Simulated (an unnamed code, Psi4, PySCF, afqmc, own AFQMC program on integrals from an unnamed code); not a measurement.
# What PBE and CCSDT(Q) cost for GeNH5

GeNH5 has 7 atoms, and is taken here as neutral and with spin multiplicity 1. A run at the CCSDT(Q)/cc-pVDZ level (66 basis functions) needed 29 s in the unnamed code, on 1 thread of an Arm Neoverse V1.

Neighbour distances: Ge–N 1.84 Å, Ge–H 1.54 to 1.55 Å, N–H 1.01 Å. Single points, run with the unnamed code.

| Method | Basis | Energy (hartree) | Correlation energy (hartree) | HOMO–LUMO gap (eV) | Dipole (D) | Wall time | Hardware | Notes |
| --- | --- | --- | --- | --- | --- | --- | --- | --- |
| PBE | cc-pVDZ (66 functions) | −2134.32546 | – | 5.60 | – | 1.1 s | 1 thread, Arm Neoverse V1 |  |
| r²SCAN | cc-pVDZ (66 functions) | −2134.67672 | – | – | 1.16 | 3.2 s | 1 thread, Arm Neoverse V1 | also forces |
| HF | cc-pVDZ (66 functions) | −2132.69243 | – | – | – | 0.96 s | 1 thread, Arm Neoverse V1 | unrestricted |
| B3LYP | cc-pVDZ (66 functions) | −2134.77185 | – | – | – | 1.8 s | 1 thread, Arm Neoverse V1 |  |
| BHLYP | cc-pVDZ (66 functions) | −2134.66670 | – | – | – | 1.9 s | 1 thread, Arm Neoverse V1 |  |
| PBE0 | cc-pVDZ (66 functions) | −2134.39264 | – | 7.98 | 1.16 | 2.3 s | 1 thread, Arm Neoverse V1 | also forces |
| PBE-QIDH | cc-pVDZ (66 functions) | −2133.98581 | – | – | – | 2.4 s | 1 thread, Arm Neoverse V1 | 15 frozen orbitals |
| MP2 | 6-31G* (60 functions) | −2132.84340 | −0.42151 | – | – | 1.4 s | 1 thread, Arm Neoverse V1 | 10 frozen orbitals; also forces |
| RPA@PBE | cc-pVDZ (66 functions) | −2133.15701 | −0.49434 | – | – | 2.1 s | 1 thread, Arm Neoverse V1 | 15 frozen orbitals |
| MRCISD+Q(8,8) | cc-pVDZ (66 functions) | −2133.01440 | – | – | – | 15 s | 1 thread, Arm Neoverse V1 | frozen core |
| CCSD(T) | cc-pVDZ (66 functions) | −2133.01403 | −0.32160 | – | – | 3.5 s | 1 thread, Arm Neoverse V1 | 15 frozen orbitals; also forces |
| CCSD(T) | def2-TZVPP (149 functions) | −2133.14488 | −0.39155 | – | – | 8.5 s | 1 thread, Arm Neoverse V1 | 15 frozen orbitals |
| CCSD(T) | def2-TZVPP (149 functions) | −2133.14488 | −0.39155 | – | – | 17 s | 1 × NVIDIA H100 + 1 thread, AMD EPYC 7R13 (Zen 3) | 15 frozen orbitals |
| BCCD(T) | cc-pVDZ (66 functions) | −2133.01406 | −0.32163 | – | – | 1.5 s | 1 thread, Arm Neoverse V1 | 15 frozen orbitals |
| CCSDT(Q) | cc-pVDZ (66 functions) | −2133.01529 | −0.32285 | – | – | 29 s | 1 thread, Arm Neoverse V1 | 15 frozen orbitals |

On like hardware and at like settings, RPA@PBE/cc-pVDZ took about 1.9 times as long as PBE/cc-pVDZ, MRCISD+Q(8,8)/cc-pVDZ about 13 times and BCCD(T)/cc-pVDZ about 1.3 times. No ratio to PBE/cc-pVDZ is drawn for some of the others, because of different hardware or settings or possibly different loads on the hosts. CCSDT(Q)/cc-pVDZ lies 1.26 millihartree below CCSD(T)/cc-pVDZ. A busy host probably lengthened the run of CCSD(T)/def2-TZVPP (GPU).

The geometry is the same as above. Single point, computed with afqmc (an in-house AFQMC program). Settings: cc-pVDZ (66 functions); 14 correlated electrons; integrals made beforehand. AFQMC/HF (phaseless, with the HF trial state; statistical error 2.25 millihartree) result: energy −2133.01921 hartree.

Neighbour distances: Ge–N 1.84 Å, Ge–H 1.54 to 1.55 Å, N–H 1.01 Å. Single points, run with PySCF 2.14.0. Settings: def2-TZVPP (149 functions); density fitting. Each one ran with 1 thread of an AMD EPYC 9R45 (Zen 5).

| Method | Energy (hartree) | HOMO–LUMO gap (eV) | Dipole (D) | Notes |
| --- | --- | --- | --- | --- |
| PBE-D4 | −2134.39448 | 5.48 | 1.09 |  |
| r²SCAN-D4 | −2134.74261 | 6.29 | 1.10 |  |
| PBE0-D4 | −2134.45688 | 7.74 | 1.11 |  |
| PBE-QIDH | −2134.07008 | – | – | 15 frozen orbitals |

Another geometry was used too. Neighbour distances: Ge–N 1.81 Å, Ge–H 1.49 to 1.51 Å, N–H 1.01 Å. Single points, computed with Psi4 1.11. Settings: def2-TZVP (109 functions). Each run used 1 thread of an AMD EPYC 9B45 (Zen 5).

| Method | Energy (hartree) | Correlation energy (hartree) | HOMO–LUMO gap (eV) | Dipole (D) | Notes |
| --- | --- | --- | --- | --- | --- |
| ωB97X-V | −2134.57239 | – | 12.11 | 1.12 |  |
| DSD-PBEP86 | −2133.86266 | – | – | – | 10 frozen orbitals; density fitting for correlation |
| MP3 | −2133.23307 | −0.48433 | – | – | 10 frozen orbitals |

No ratio to ωB97X-V is drawn for DSD-PBEP86 or MP3, since the runs differ in settings.

The CCSDT(Q)/cc-pVDZ run was launched with `dft run in.yaml --threads 1 --pin off --events-out ev --progress --plain --max-ram 1843MiB`.

Each time is the wall time of a single run on a host shared with other jobs, which makes it rough. Other jobs may have used the GPU too. The unnamed code was a development build of December 2026, and later builds may differ in speed. Unless noted, its times include a search for a lower state from other starts. Results belong to these settings; their convergence is not shown here.
